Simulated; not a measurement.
# How long does r²SCAN take for MgSO3?

The system is a crystal of composition MgSO3. A run at the r²SCAN level (20 atoms, 5×3×4 k mesh) took 67 s, on 1 thread of an Arm Neoverse V2. Every run below took under five minutes.

Cell: 20 atoms, space group P2_1/c, edges of 4.355, 8.768 and 6.510 Å, angles of 90°, 92.7° and 90°, 12.41 Å³ per atom. Single points with forces, stress, populations and field gradients, computed with an electronic-structure code. Settings: a 5×3×4 k mesh; no spin polarisation. Each run used 1 thread of an Arm Neoverse V2.
- PBE (plane waves to 420 eV with PAW; also fields on a grid): 47 s; gap 5.04 eV, pressure 0.9 GPa, largest force 0.106 eV/Å
- r²SCAN (plane waves to 500 eV with PAW): 67 s; gap 5.55 eV, pressure −4.0 GPa, largest force 0.585 eV/Å

No ratio is drawn from the two times, since the runs differ in settings.

The r²SCAN run was launched with `dft run input.yaml --threads 1 --pin off --max-ram 2560MiB --backend cpu --events-out ev --progress --plain --runs-dir out`.

Times are wall-clock times, each measured once on a shared host, where other jobs can slow it. The times of the program are those of a development build of December 2026. Gaps are read on the k mesh, which can miss the band edges. Results belong to these settings; their convergence is not shown here.
